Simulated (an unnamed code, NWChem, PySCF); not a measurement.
# How long does CCSD(T) take for BN3H6?

BN3H6 has 10 atoms, and is taken here as neutral and with spin multiplicity 1. A run at the CCSD(T)/def2-TZVPP level (208 basis functions) finished in 85 s in the unnamed code, on 2 threads of an Arm Neoverse V2, building on an earlier run.

Neighbour distances: B–N 1.44 Å, N–H 1.02 Å. Single points, computed with the unnamed code. Settings: no search from other starts; started from an earlier run. Hardware for each run: 2 threads of an Arm Neoverse V2.

| Method | Basis | Energy (hartree) | Correlation energy (hartree) | HOMO–LUMO gap (eV) | Wall time | Notes |
| --- | --- | --- | --- | --- | --- | --- |
| LDA | def2-TZVP (160 functions) | −191.26959 | – | 5.23 | 0.95 s |  |
| BLYP-D4 | def2-TZVP (160 functions) | −192.86180 | – | 5.02 | 1.6 s |  |
| B97M-V | def2-TZVP (160 functions) | −192.89957 | – | 5.76 | 6.0 s |  |
| r²SCAN-D4 | def2-TZVP (160 functions) | −192.81114 | – | 6.27 | 2.9 s |  |
| HF | def2-TZVP (160 functions) | −191.73138 | – | 13.49 | 0.70 s |  |
| B3LYP-D4 | def2-TZVP (160 functions) | −192.94071 | – | 6.83 | 1.9 s |  |
| HSE06-D4 | def2-TZVP (160 functions) | −192.68615 | – | 6.67 | 2.2 s |  |
| ωB97M-V | def2-TZVP (160 functions) | −192.84058 | – | 11.18 | 6.5 s |  |
| PBE-QIDH | def2-TZVP (160 functions) | −192.66082 | – | – | 3.1 s | 4 frozen orbitals |
| MP2 | def2-TZVP (160 functions) | −192.45891 | −0.72753 | – | 1.4 s | 4 frozen orbitals |
| RPA@PBE | def2-TZVP (160 functions) | −192.85359 | −1.15883 | – | 3.3 s | 4 frozen orbitals |
| CCSD(T) | def2-TZVPP (208 functions) | −192.53804 | −0.80144 | – | 85 s | 4 frozen orbitals |

No ratio to LDA/def2-TZVP is drawn for the higher levels, because of different settings or a start from an earlier run.

Another geometry was used too. Neighbour distances: B–N 1.43 Å, N–H 1.00 Å. Single points, computed with PySCF 2.14.0. Settings: def2-TZVPP (208 functions); density fitting. Each run used 2 threads of an Arm Neoverse V2.

| Method | Energy (hartree) | Correlation energy (hartree) | HOMO–LUMO gap (eV) | Dipole (D) | Notes |
| --- | --- | --- | --- | --- | --- |
| PBE-D4 | −192.68485 | – | 5.18 | 0.05 |  |
| r²SCAN-D4 | −192.81784 | – | 6.29 | 0.05 |  |
| B3LYP-D4 | −192.94763 | – | 6.82 | 0.05 |  |
| PBE-QIDH | −192.67452 | – | – | – | 4 frozen orbitals |
| MP2 | −192.48292 | −0.74227 | – | – | 4 frozen orbitals |
| CCSD(T) | −192.53935 | −0.79870 | – | – | 4 frozen orbitals |

MP2 gives 93 % of the correlation energy of CCSD(T).

Another geometry was used too. Neighbour distances: B–N 1.42 Å, N–H 1.00 Å. Single points, computed with NWChem 7.3.0. Each one ran with 1 thread of an Intel Xeon Platinum 8259CL (Cascade Lake).

| Method | Basis | Energy (hartree) | Correlation energy (hartree) | HOMO–LUMO gap (eV) | Dipole (D) | Notes |
| --- | --- | --- | --- | --- | --- | --- |
| BLYP | STO-3G (26 functions) | −190.19214 | – | – | – | also forces |
| HF | def2-SVP (86 functions) | −191.51184 | – | 14.70 | 0.05 | also forces |
| PBE0 | def2-SVP (86 functions) | −192.46993 | – | 7.99 | 0.05 | also forces |
| CCSD(T) | STO-3G (26 functions) | −189.40884 | −0.21711 | – | – | 4 frozen orbitals |

No ratio to BLYP/STO-3G is drawn for PBE0/def2-SVP or CCSD(T)/STO-3G, since the runs differ in settings.

The CCSD(T)/def2-TZVPP (unnamed code) run was launched with `dft run in.yaml --threads 2 --pin off --events-out ev --progress --plain --max-ram 4352MiB`.

Each time is the wall time of a single run on a host shared with other jobs, which makes it rough. The unnamed code was a development build of December 2026, and later builds may differ in speed. Results belong to these settings; their convergence is not shown here.
